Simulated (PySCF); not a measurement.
# The cost of calculations on C6H13Br

C6H13Br (SMILES CC(C)C(C)(C)Br) has 20 atoms, and is taken here as neutral and with spin multiplicity 1. A TDDFT calculation at the B3LYP/def2-SVPD level (265 basis functions) took 2.3 min in PySCF, on 1 thread of an Intel Xeon at 2.5 GHz. Every run below took under five minutes.

Neighbour distances: C–Br 2.00 Å, C–C 1.52 to 1.55 Å, C–H 1.10 Å. TDDFT calculation with polarisability, computed with PySCF 2.14.0 (with in-house routines). Settings: def2-SVPD (265 functions); density fitting; continuum solvent, chloroform. B3LYP (6 singlets) took 2.3 min on 1 thread of an Intel Xeon at 2.5 GHz. Result: lowest singlet excitation 5.82 eV, HOMO–LUMO gap 7.03 eV.

The geometry is the same as above. NMR calculation, computed with PySCF 2.14.0 (with in-house routines). Settings: pcSseg-1 (208 functions); density fitting; continuum solvent, dimethylsulfoxide. PBE0 took 1.8 min on 1 thread of an Intel Xeon at 2.5 GHz. Result: mean C shielding 145.3 ppm, mean H shielding 29.79 ppm, HOMO–LUMO gap 7.76 eV.

Each time is the wall time of a single run on a host shared with other jobs, which makes it rough. Results belong to these settings; their convergence is not shown here.
